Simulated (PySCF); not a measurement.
# What OLYP and PBE0 cost for C2H7AsSi2

C2H7AsSi2 (SMILES C#C[SiH2][AsH][SiH3]) has 12 atoms, and is taken here as neutral and with spin multiplicity 1. An NMR calculation at the PBE0 level (239 basis functions) took 33 s in PySCF, on 1 thread of an Arm Neoverse V2.

Neighbour distances include: Si–As 2.32 to 2.33 Å, Si–C 1.85 Å, C–C 1.20 Å, As–H 1.51 Å. NMR calculations with field gradients, computed with PySCF 2.14.0 (with in-house routines). Settings: density fitting. Each run used 1 thread of an Arm Neoverse V2.
- OLYP (def2-TZVP, 226 functions): 35 s; mean C shielding 98.0 ppm, mean H shielding 28.08 ppm, HOMO–LUMO gap 5.20 eV
- PBE0 (Sadlej pVTZ, 239 functions): 33 s; mean C shielding 106.0 ppm, mean H shielding 27.97 ppm, HOMO–LUMO gap 6.88 eV

No ratio is drawn from the two times, since the runs differ in settings.

Times are wall-clock times, each measured once on a shared host, where other jobs can slow it. The results hold for the settings shown, and need not be converged.
